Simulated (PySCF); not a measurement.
# The cost of calculations on C5H2FO2S

C5H2FO2S (SMILES O=C([O-])c1sccc1F) has 11 atoms, and is taken here with a charge of −1 and with spin multiplicity 1. An NMR calculation at the PBE0/pcSseg-1 level (170 basis functions) took 21 s in PySCF, on 1 thread of an Arm Neoverse V1. Every run below took under a minute.

Neighbour distances include: C–S 1.72 to 1.73 Å, C–F 1.35 Å, C–O 1.23 to 1.24 Å, C–C 1.36 to 1.55 Å. NMR calculations, computed with PySCF 2.14.0 (with in-house routines). Settings: pcSseg-1 (170 functions); density fitting. Each one ran with 1 thread of an Arm Neoverse V1.
- HCTH407: 29 s; mean C shielding 47.6 ppm, mean H shielding 25.66 ppm, HOMO–LUMO gap 2.80 eV
- PBE0 (also field gradients): 21 s; mean C shielding 43.4 ppm, mean H shielding 25.52 ppm, HOMO–LUMO gap 5.14 eV

No cost ratio is given, since the runs differ in settings.

Times are wall-clock times, each measured once on a shared host, where other jobs can slow it. Results belong to these settings; their convergence is not shown here.
